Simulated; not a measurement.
# The cost of calculations on Sn2Se3

Sn2Se3 has 5 atoms, and is taken here as neutral and with spin multiplicity 1. A run at the CCSD(T)/def2-SVP level (148 basis functions) needed 61 s, on 4 threads of an Arm Neoverse V1, building on an earlier run.

Neighbour distances: Sn–Se 2.56 to 2.57 Å, Se–Se 2.35 Å. Single points, run with an electronic-structure code. Settings: no search from other starts; core potential; started from an earlier run. Hardware for each run: 4 threads of an Arm Neoverse V1.

| Method | Basis | Energy (hartree) | Correlation energy (hartree) | HOMO–LUMO gap (eV) | Dipole (D) | Wall time | Notes |
| --- | --- | --- | --- | --- | --- | --- | --- |
| PBE-D4 | def2-TZVP (244 functions) | −7632.41704 | – | 2.27 | 0.95 | 6.0 s | also forces |
| r²SCAN-D4 | def2-TZVP (244 functions) | −7633.60523 | – | 2.50 | – | 11 s |  |
| HF | def2-TZVP (244 functions) | −7626.42488 | – | 8.07 | – | 14 s |  |
| BHLYP-D4 | def2-TZVP (244 functions) | −7633.31018 | – | 5.10 | – | 14 s |  |
| HSE06-D4 | def2-TZVP (244 functions) | −7632.65341 | – | 2.97 | – | 13 s |  |
| PBE0-D4 | def2-TZVP (244 functions) | −7632.64541 | – | 3.69 | – | 15 s |  |
| MP2 | def2-TZVP (244 functions) | −7627.83267 | −1.40773 | – | – | 12 s | 35 frozen orbitals |
| CCSD(T) | def2-SVP (148 functions) | −7626.43322 | −0.91940 | – | – | 61 s | 35 frozen orbitals |

No ratio to PBE-D4/def2-TZVP is drawn for the higher levels, since the runs differ in settings.

The CCSD(T)/def2-SVP run was launched with `dft run in.yaml --threads 4 --pin off --events-out ev --progress --plain --max-ram 4787MiB`.

Each time is the wall time of a single run on a shared host, where other jobs can slow it. The program was a development build of December 2026, and later builds may differ in speed. Results belong to these settings; their convergence is not shown here.
